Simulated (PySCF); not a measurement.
# C8H19NSi2: results and run times by method

C8H19NSi2 (SMILES [SiH3]N([SiH3])C1CCCC2(CC2)C1) has 30 atoms, and is taken here as neutral and with spin multiplicity 1. An NMR calculation at the PBE0/pcSseg-1 level (296 basis functions) needed 57 s in PySCF, on 2 threads of an Intel Xeon Platinum 8488C (Sapphire Rapids). Every run below took under five minutes.

Neighbour distances include: Si–N 1.75 Å, C–N 1.47 Å, C–C 1.50 to 1.53 Å, Si–H 1.49 to 1.50 Å. NMR calculations, computed with PySCF 2.14.0 (with in-house routines). Settings: pcSseg-1 (296 functions); density fitting. Each one ran with 2 threads of an Intel Xeon Platinum 8488C (Sapphire Rapids).
- PBE0 (also field gradients): 57 s; mean C shielding 153.1 ppm, mean H shielding 28.97 ppm, HOMO–LUMO gap 7.43 eV
- ωB97X-D: 79 s; mean C shielding 153.6 ppm, mean H shielding 29.14 ppm, HOMO–LUMO gap 11.08 eV

No cost ratio is given, since the runs differ in settings.

Times are wall-clock times, each measured once on a host shared with other jobs, which makes it rough. Results belong to these settings; their convergence is not shown here.
